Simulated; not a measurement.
# How long does CCSD(T) take for CH6AlB2I?

CH6AlB2I has 11 atoms, and is taken here as neutral and with spin multiplicity 1. A run at the CCSD(T)/def2-TZVPP level (269 basis functions) finished in 4.8 min, on 4 threads of an Arm Neoverse V2.

Neighbour distances include: Al–I 2.78 Å, B–I 2.45 to 2.60 Å, Al–C 2.10 Å, Al–B 2.54 Å. Single points, run with an electronic-structure code. Settings: core potential. Hardware for each run: 4 threads of an Arm Neoverse V2.

| Method | Basis | Energy (hartree) | Correlation energy (hartree) | HOMO–LUMO gap (eV) | Dipole (D) | Wall time | Notes |
| --- | --- | --- | --- | --- | --- | --- | --- |
| BLYP-D4 | def2-TZVPP (269 functions) | −631.49938 | – | 4.04 | – | 2.9 s |  |
| revPBE-D4 | def2-TZVPP (269 functions) | −631.57930 | – | 4.08 | – | 2.7 s |  |
| B97M-V | def2-TZVPP (269 functions) | −631.54991 | – | 4.60 | – | 13 s |  |
| r²SCAN-D4 | def2-TZVPP (269 functions) | −631.62270 | – | 4.54 | 1.77 | 7.0 s | also forces |
| BHLYP-D4 | def2-TZVPP (269 functions) | −631.50270 | – | 7.96 | – | 4.3 s |  |
| HSE06-D4 | def2-TZVPP (269 functions) | −631.35868 | – | 5.25 | – | 4.5 s |  |
| PBE0-D4 | def2-TZVPP (269 functions) | −631.37334 | – | 6.02 | – | 4.1 s |  |
| B2PLYP | def2-TZVPP (269 functions) | −631.20697 | – | – | – | 8.0 s | 12 frozen orbitals |
| MP2 | def2-QZVPP (503 functions) | −630.51682 | −1.16778 | – | – | 28 s | 12 frozen orbitals |
| RPA@PBE | def2-TZVPP (269 functions) | −630.75106 | −1.47184 | – | – | 8.0 s | 12 frozen orbitals |
| CCSD(T) | def2-TZVPP (269 functions) | −630.35036 | −1.01383 | – | – | 4.8 min | 12 frozen orbitals |

At the same numerical settings on the same kind of machine, B2PLYP/def2-TZVPP took about 2.8 times as long as BLYP-D4/def2-TZVPP, RPA@PBE/def2-TZVPP about 2.8 times and CCSD(T)/def2-TZVPP about 100 times. No ratio to BLYP-D4/def2-TZVPP is drawn for r²SCAN-D4/def2-TZVPP or MP2/def2-QZVPP, since the runs differ in settings.

The CCSD(T)/def2-TZVPP run was launched with `dft run in.yaml --threads 4 --pin off --events-out ev --progress --plain --max-ram 10444MiB`.

Times are wall-clock times, each measured once on a shared host, where other jobs can slow it. The program was a development build of December 2026, and later builds may differ in speed. Unless noted, its times include a search for a lower state from other starts. The results hold for the settings shown, and need not be converged.
